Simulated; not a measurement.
# How long does HSE06 take for Si52?

The system is a supercell of composition Si52 with a charge of −1 per cell. A run at the HSE06 level (52 atoms, 1×1×1 shifted k mesh) took 41 s, on one NVIDIA H100 GPU and 4 threads of an AMD EPYC 7R13 (Zen 3), building on an earlier run. Every run below took under a minute.

Cell: 52 atoms, edges of 11.603 Å, angles of 60°, 21.24 Å³ per atom. Single points with forces, computed with an electronic-structure code. Settings: spin-polarised; total moment held. Each run used one NVIDIA H100 GPU and 4 threads of an AMD EPYC 7R13 (Zen 3).

| Method | Basis | k mesh | Gap (eV) | Largest force (eV/Å) | Net moment (μB) | Wall time | Notes |
| --- | --- | --- | --- | --- | --- | --- | --- |
| r²SCAN | PAW (an earlier set), 500 eV | 2×2×2 shifted | none | 0.150 | 1.00 | 4.6 s |  |
| HSE06 | PAW (an earlier set), 420 eV | 1×1×1 shifted | – | 0.373 | – | 41 s | started from an earlier run; also populations, field gradients and analysis of states |

No ratio is drawn from the two times, since the runs differ in settings. At one k point in this cell, the results of HSE06 may be off.

Each time is the wall time of a single run on a shared host, where other jobs can slow it. Other jobs may have used the GPU too. The times of the program are those of a development build of December 2026. With spin, its times can include a search for a lower state. The results hold for the settings shown, and need not be converged.
